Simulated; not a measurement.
# Si2H3OF at 2 levels of theory: results, times and hardware

Si2H3OF (SMILES F[SiH2]O[SiH]) has 7 atoms, and is taken here as neutral and with spin multiplicity 3, which need not be its ground state. A run at the r²SCAN-D4/def2-SVP level (79 basis functions) took 2.5 s, on 2 threads of an Arm Neoverse V2. Every run below took under ten seconds.

Neighbour distances: Si–F 1.61 Å, Si–O 1.60 to 1.64 Å, Si–H 1.45 Å. Single points, computed with an electronic-structure code. Settings: unrestricted. Each one ran with 2 threads of an Arm Neoverse V2.

| Method | Basis | Energy (hartree) | Wall time | Notes |
| --- | --- | --- | --- | --- |
| r²SCAN-D4 | def2-SVP (79 functions) | −755.42696 | 2.5 s | no search from other starts |
| HF | STO-3G (31 functions) | −744.76928 | 0.14 s |  |

No ratio is drawn from the two times, since the runs differ in settings.

The r²SCAN-D4/def2-SVP run was launched with `dft run input.yaml --threads 2 --pin off --max-ram 4350MiB --events-out events.jsonl --progress --plain --runs-dir runs`.

Times are wall-clock times, each measured once on a shared host, where other jobs can slow it. The program was a development build of December 2026, and later builds may differ in speed. Unless noted, its times include a search for a lower state from other starts. Results belong to these settings; their convergence is not shown here.
